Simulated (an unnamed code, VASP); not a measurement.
LaSb at 6 levels of theory: results, times and hardware

The system is a crystal of composition LaSb. A run at the G₀W₀@LDA level (2 atoms, 4×4×4 k mesh) finished in 17 min in VASP, with 1 MPI rank on an AMD EPYC (Zen 5).

Cell: 2 atoms, space group F-43m, edges of 5.143 Å, angles of 60°, 48.11 Å³ per atom. Single points, run with VASP 6.6.1. Settings: a 4×4×4 k mesh; no spin polarisation. Each one ran with 1 MPI rank on an AMD EPYC (Zen 5).

Method    Basis                         Gap (eV)  Pressure (GPa)  Wall time  Notes
PBE       PAW (La, Sb), 500 eV          1.30      0.1             17 s
r²SCAN    PAW (La, Sb), 550 eV          1.53      0.0             78 s       also fields on a grid
HSE06     PAW (La, Sb), 400 eV          1.87      −0.4            11 min
G₀W₀@LDA  PAW (La_GW, Sb_d_GW), 500 eV  1.53      –               17 min     265 bands; screening to 60 eV; PRECFOCK = Fast

No ratio to PBE is drawn for r²SCAN, HSE06 or G₀W₀@LDA, since the runs differ in settings. The 1.53 eV of G₀W₀@LDA is a quasiparticle gap; its starting point has 1.23 eV. The times of r²SCAN and HSE06 include a first step with PBE, which took 14 s and 11 s. Of the 17 min for G₀W₀@LDA, the GW step itself took 12 min.

The cell is the same as above. Single points with forces and stress, computed with the unnamed code. Settings: no spin polarisation.

Method  Basis        k mesh  Gap (eV)  Pressure (GPa)  Hardware
PBEsol  PAW, 420 eV  4×4×4   1.25      −1.3            4 threads, Arm Neoverse N1
r²SCAN  PAW, 500 eV  6×6×6   1.56      0.0             2 threads, Arm Neoverse N1
HSE06   PAW, 420 eV  4×4×4   1.84      −0.1            4 threads, Arm Neoverse N1

The gap is 0.59 eV wider with HSE06 than with PBEsol.

Starting cell: 2 atoms, space group F-43m, edges of 5.078 Å, angles of 60°, 46.29 Å³ per atom. Relaxation of cell and atoms, computed with VASP 6.6.1. Settings: plane waves to 550 eV with PAW (La, Sb); a 6×6×6 k mesh; no spin polarisation. r²SCAN+rVV10 took 8.6 min with 1 MPI rank on an Intel Xeon. Result: relaxed volume 47.59 Å³/atom, gap 1.49 eV.

The time of r²SCAN+rVV10 includes a first relaxation with PBE, which took 41 s.

Each step of the G₀W₀@LDA run was launched with:
    mpirun -np 1 vasp_std > vasp.out

Times are wall-clock times, each measured once on a shared host, where other jobs can slow it. Gaps are read on the k mesh, which can miss the band edges. Results belong to these settings; their convergence is not shown here.
